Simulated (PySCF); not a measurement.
# The cost of calculations on C2H12OSi4

C2H12OSi4 (SMILES CC(=O)[SiH2][SiH2][SiH2][SiH3]) has 19 atoms, and is taken here as neutral and with spin multiplicity 1. An NMR calculation at the PBE0/pcSseg-1 level (207 basis functions) needed 51 s in PySCF, on 1 thread of an Arm Neoverse V2. Every run below took under a minute.

Neighbour distances include: Si–Si 2.35 Å, Si–C 1.95 Å, C–O 1.21 Å, C–C 1.50 Å. NMR calculations, run with PySCF 2.14.0 (with in-house routines). Settings: pcSseg-1 (207 functions); density fitting. Hardware for each run: 1 thread of an Arm Neoverse V2.
- PBE0 (also field gradients and fields on a grid): 51 s; mean C shielding 39.7 ppm, mean H shielding 27.85 ppm, HOMO–LUMO gap 5.66 eV
- ωB97X-D: 54 s; mean C shielding 38.8 ppm, mean H shielding 28.01 ppm, HOMO–LUMO gap 9.33 eV

No ratio is drawn from the two times, since the runs differ in settings.

Times are wall-clock times, each measured once on a host shared with other jobs, which makes it rough. The results hold for the settings shown, and need not be converged.
